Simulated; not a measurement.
# Ti3S3 at 3 levels of theory: results, times and hardware

Ti3S3 has 6 atoms, and is taken here with a charge of +1 and with spin multiplicity 2. A run at the PBE0-D4/def2-TZVP level (246 basis functions) finished in 2.8 min, on 4 threads of an Arm Neoverse V1. Every run below took under five minutes.

Neighbour distances: Ti–Ti 2.43 to 2.69 Å, Ti–S 2.25 to 2.45 Å. Single points, run with an electronic-structure code. Settings: def2-TZVP (246 functions); unrestricted; no search from other starts. Each one ran with 4 threads of an Arm Neoverse V1.

| Method | Energy (hartree) | Wall time | Notes |
| --- | --- | --- | --- |
| PBE-D4 | −3741.86923 | 18 s | started from an earlier run |
| r²SCAN-D4 | −3742.83754 | 93 s | started from an earlier run |
| PBE0-D4 | −3741.95165 | 2.8 min |  |

No ratio to PBE-D4 is drawn for r²SCAN-D4 or PBE0-D4, because of different settings or a start from an earlier run. ⟨S²⟩ of the unrestricted determinant reaches 1.34, against 0.75 for a pure spin state.

The PBE0-D4 run was launched with `dft run in.yaml --threads 4 --pin off --events-out ev --progress --plain --max-ram 4787MiB`.

Times are wall-clock times, each measured once on a host shared with other jobs, which makes it rough. The program was a development build of December 2026, and later builds may differ in speed. Results belong to these settings; their convergence is not shown here.
